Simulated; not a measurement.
# Timings for GeF2: PBE, CCSD(T) and more

GeF2 has 3 atoms, and is taken here with a charge of +1 and with spin multiplicity 4, which need not be its ground state. A run at the CCSD(T)/def2-TZVPP level (110 basis functions) finished in 12 s, on 4 threads of an Arm Neoverse V1, building on an earlier run. Every run below took under a minute.

Neighbour distances: Ge–F 1.86 Å. Single points, computed with an electronic-structure code. Settings: unrestricted. Each one ran with 4 threads of an Arm Neoverse V1.

| Method | Basis | Energy (hartree) | Correlation energy (hartree) | Wall time | Notes |
| --- | --- | --- | --- | --- | --- |
| PBE-D4 | def2-TZVP (110 functions) | −2275.73888 | – | 0.95 s | no search from other starts; started from an earlier run |
| revPBE-D4 | def2-TZVP (110 functions) | −2276.01997 | – | 1.0 s | no search from other starts; started from an earlier run |
| r²SCAN-D4 | def2-TZVP (110 functions) | −2276.14172 | – | 2.4 s | no search from other starts; started from an earlier run |
| HF | STO-3G (28 functions) | −2247.45871 | – | 0.20 s | no search from other starts |
| CAM-B3LYP-D4 | def2-TZVP (110 functions) | −2276.28859 | – | 2.1 s | no search from other starts; started from an earlier run |
| PBE0-D4 | def2-TZVP (110 functions) | −2275.76953 | – | 2.4 s | started from an earlier run |
| ωB97X-V | def2-TZVP (110 functions) | −2275.94784 | – | 8.0 s | no search from other starts; started from an earlier run |
| PBE-QIDH | def2-TZVP (110 functions) | −2275.39585 | – | 4.9 s | 11 frozen orbitals; no search from other starts; started from an earlier run |
| MP2 | def2-TZVP (110 functions) | −2274.46503 | −0.63262 | 1.5 s | 11 frozen orbitals; no search from other starts; started from an earlier run |
| RPA@PBE | def2-TZVP (110 functions) | −2274.81251 | −1.07802 | 1.4 s | 11 frozen orbitals; no search from other starts; started from an earlier run |
| CCSD(T) | def2-TZVPP (110 functions) | −2274.51170 | −0.67929 | 12 s | 11 frozen orbitals; no search from other starts; started from an earlier run |

No ratio to PBE-D4/def2-TZVP is drawn for the higher levels, because of different settings or a start from an earlier run. The T1 diagnostic reaches 0.051, so coupled cluster is less dependable here than usual.

The CCSD(T)/def2-TZVPP run was launched with `dft run in.yaml --threads 4 --pin off --events-out ev --progress --plain --max-ram 3916MiB`.

Times are wall-clock times, each measured once on a host shared with other jobs, which makes it rough. The program was a development build of December 2026, and later builds may differ in speed. Unless noted, its times include a search for a lower state from other starts. The results hold for the settings shown, and need not be converged.
